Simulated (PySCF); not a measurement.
# C2H4ClNO at 4 levels of theory: results, times and hardware

C2H4ClNO (SMILES ON=CCCl) has 9 atoms, and is taken here as neutral and with spin multiplicity 1. An NMR calculation at the PBE0/pcSseg-2 level (243 basis functions) took 46 s in PySCF, on 1 thread of an Arm Neoverse N1.

Neighbour distances include: C–Cl 1.79 Å, N–O 1.37 Å, C–N 1.27 Å, C–C 1.48 Å. NMR calculations, run with PySCF 2.14.0 (with in-house routines). Settings: pcSseg-2 (243 functions); density fitting. Each run used 1 thread of an Arm Neoverse N1.
- KT3: 49 s; mean C shielding 87.6 ppm, mean H shielding 26.02 ppm, HOMO–LUMO gap 4.85 eV
- B97-2: 35 s; mean C shielding 84.7 ppm, mean H shielding 26.02 ppm, HOMO–LUMO gap 6.80 eV
- PBE0 (also field gradients and fields on a grid): 46 s; mean C shielding 84.1 ppm, mean H shielding 25.89 ppm, HOMO–LUMO gap 7.14 eV
- ωB97X-D: 45 s; mean C shielding 83.5 ppm, mean H shielding 26.05 ppm, HOMO–LUMO gap 10.83 eV

At the same numerical settings on the same kind of machine, ωB97X-D took about as long as KT3. No ratio to KT3 is drawn for PBE0, since the runs differ in settings.

Each time is the wall time of a single run on a shared host, where other jobs can slow it. Results belong to these settings; their convergence is not shown here.
